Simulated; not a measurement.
# Timings for VO3: PBE, PBE0 and more

VO3 has 4 atoms, and is taken here with a charge of −1 and with spin multiplicity 3, which need not be its ground state. A run at the PBE0-D4/def2-TZVPD level (168 basis functions) needed 8.0 s, on 4 threads of an Arm Neoverse V2.

Neighbour distances: V–O 1.58 to 1.79 Å, O–O 1.42 Å. Single points, computed with an electronic-structure code. Settings: def2-TZVPD (168 functions); unrestricted; no search from other starts. Each one ran with 4 threads of an Arm Neoverse V2.

| Method | Energy (hartree) | Wall time | Notes |
| --- | --- | --- | --- |
| PBE-D4 | −1169.39385 | 2.9 s | started from an earlier run |
| r²SCAN-D4 | −1169.69150 | 6.5 s | started from an earlier run |
| PBE0-D4 | −1169.35373 | 8.0 s |  |

No ratio to PBE-D4 is drawn for r²SCAN-D4 or PBE0-D4, because of different settings or a start from an earlier run. The highest filled level lies above zero in at least one run, where the extra charge is then held only by the finite basis.

The PBE0-D4 run was launched with `dft run in.yaml --threads 4 --pin off --events-out ev --progress --plain --max-ram 3916MiB`.

Each time is the wall time of a single run on a shared host, where other jobs can slow it. The program was a development build of December 2026, and later builds may differ in speed. Results belong to these settings; their convergence is not shown here.
